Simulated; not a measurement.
GeSiH2Cl at 4 levels of theory: results, times and hardware

GeSiH2Cl (SMILES [SiH2]=[Ge][Cl]) has 5 atoms, and is taken here as neutral and with spin multiplicity 2. A run at the CCSD(T)/def2-SVP level (78 basis functions) needed 23 s, on 1 thread of an Intel Xeon at 2.5 GHz (Skylake/Cascade Lake). Every run below took under a minute.

Neighbour distances: Ge–Cl 2.24 Å, Ge–Si 2.41 Å, Si–H 1.49 to 1.50 Å. Single points, computed with an electronic-structure code. Settings: unrestricted. Each run used 1 thread of an Intel Xeon at 2.5 GHz (Skylake/Cascade Lake).

Method   Basis                       Energy (hartree)  Correlation energy (hartree)  Dipole (D)  Wall time  Notes
PBE0     def2-TZVPD (161 functions)  −2827.37471       –                             2.26        28 s       also forces
MP2      def2-TZVPP (160 functions)  −2825.50104       −0.51993                      –           21 s       19 frozen orbitals
CCSD(T)  def2-SVP (78 functions)     −2824.92351       −0.46902                      –           23 s       19 frozen orbitals

No ratio to PBE0/def2-TZVPD is drawn for MP2/def2-TZVPP or CCSD(T)/def2-SVP, since the runs differ in settings.

Another geometry was used too. Neighbour distances: Ge–Cl 2.19 Å, Ge–Si 2.34 Å, Si–H 1.48 Å. Single point, run with an electronic-structure code. Settings: def2-SVP (78 functions); unrestricted; no search from other starts. r²SCAN-D4 took 8.1 s on 1 thread of an Intel Xeon at 2.5 GHz (Skylake/Cascade Lake). Result: energy −2827.32148 hartree.

The CCSD(T)/def2-SVP run was launched with:
    dft run input.yaml --threads 1 --pin off --max-ram 2610MiB --events-out events.jsonl --progress --plain --runs-dir runs

Times are wall-clock times, each measured once on a host shared with other jobs, which makes it rough. The program was a development build of December 2026, and later builds may differ in speed. Unless noted, its times include a search for a lower state from other starts. Results belong to these settings; their convergence is not shown here.
